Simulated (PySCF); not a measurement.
# C6H10FN: results and run times by method

C6H10FN (SMILES CC=CN1CC1CF) has 18 atoms, and is taken here as neutral and with spin multiplicity 1. An NMR calculation at the PBE0/pcSseg-1 level (186 basis functions) finished in 78 s in PySCF, on 1 thread of an Intel Xeon at 2.5 GHz.

Neighbour distances: C–F 1.38 Å, C–N 1.39 to 1.44 Å, C–C 1.34 to 1.50 Å, C–H 1.09 to 1.10 Å. TDDFT calculation with polarisability, run with PySCF 2.14.0 (with in-house routines). Settings: def2-SVPD (243 functions); density fitting; continuum solvent, chloroform. CAM-B3LYP (6 singlets) took 2.0 min on 1 thread of an Intel Xeon at 2.5 GHz. Result: lowest singlet excitation 6.12 eV, HOMO–LUMO gap 8.89 eV.

The geometry is the same as above. NMR calculation with field gradients, computed with PySCF 2.14.0 (with in-house routines). Settings: pcSseg-1 (186 functions); density fitting; continuum solvent, chloroform. PBE0 took 78 s on 1 thread of an Intel Xeon at 2.5 GHz. Result: mean C shielding 113.6 ppm, mean H shielding 28.12 ppm, HOMO–LUMO gap 6.84 eV.

Times are wall-clock times, each measured once on a shared host, where other jobs can slow it. Results belong to these settings; their convergence is not shown here.
